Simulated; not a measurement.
Timings for MgAlNH3: PBE, CCSD(T) and more

MgAlNH3 has 6 atoms, and is taken here with a charge of −1 and with spin multiplicity 1. A run at the CCSD(T)/def2-TZVPPD level (171 basis functions) needed 23 s, on 2 threads of an Intel Xeon 6975P-C (Granite Rapids).

Neighbour distances: Al–N 1.72 Å, Mg–N 1.84 Å, Al–H 1.64 Å, Mg–H 1.75 Å. Single points, computed with an electronic-structure code. Settings: def2-TZVPPD (171 functions). Each run used 2 threads of an Intel Xeon 6975P-C (Granite Rapids).

Method     Energy (hartree)  Correlation energy (hartree)  HOMO–LUMO gap (eV)  Wall time  Notes
PBE-D4     −498.78243        –                             –                   1.3 s
r²SCAN-D4  −499.02500        –                             –                   2.5 s
B3LYP-D4   −499.17096        –                             –                   2.6 s
PBE0-D4    −498.81836        –                             3.79                1.9 s
ωB97M-V    −499.05387        –                             –                   6.5 s
CCSD(T)    −498.30999        −0.57478                      –                   23 s       7 frozen orbitals

With matching settings and hardware, r²SCAN-D4 took about 1.9 times as long as PBE-D4, ωB97M-V about 5.0 times and CCSD(T) about 17 times.

The CCSD(T) run was launched with:
    dft run in.yaml --threads 2 --pin off --events-out ev --progress --plain --max-ram 4352MiB

Times are wall-clock times, each measured once on a shared host, where other jobs can slow it. The times of the program are those of a development build of December 2026. Unless noted, its times include a search for a lower state from other starts. Results belong to these settings; their convergence is not shown here.
